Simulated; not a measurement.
Sr8Ti8AgO24 at 2 levels of theory: results, times and hardware

The system is a supercell of composition Sr8Ti8AgO24 with a charge of +1 per cell. A run at the r²SCAN level (41 atoms, 1×1×1 shifted k mesh) finished in 19 s, on 7 threads of an Arm Neoverse V2. Every run below took under a minute.

Starting cell: 41 atoms, edges of 7.783 Å, angles of 90°, 11.50 Å³ per atom. Relaxation of the atoms, run with an electronic-structure code. Further output: populations. Settings: plane waves to 420 eV with PAW; a 1×1×1 shifted k mesh; no spin polarisation; symmetry off. PBEsol took 45 s on 7 threads of an Arm Neoverse V2. Result: gap 1.74 eV.

Cell: 41 atoms, edges of 7.783 Å, angles of 90°, 11.50 Å³ per atom. Its atoms' positions may differ from those above. Single point with forces, populations and analysis of states, run with an electronic-structure code. Settings: plane waves to 500 eV with PAW; a 1×1×1 shifted k mesh; no spin polarisation; symmetry off. r²SCAN took 19 s on 7 threads of an Arm Neoverse V2. Result: gap 2.48 eV, largest force 0.173 eV/Å.

The r²SCAN run was launched with:
    dft run in.yaml --threads 7 --pin off --max-ram 13300MiB --runs-dir r --events-out ev --progress --plain

Each time is the wall time of a single run on a host shared with other jobs, which makes it rough. The times of the program are those of a development build of December 2026. Gaps lie between the cell's highest filled and lowest empty level on the k mesh. The 1×1×1 mesh is coarse, and a denser one would cost more. Results belong to these settings; their convergence is not shown here.
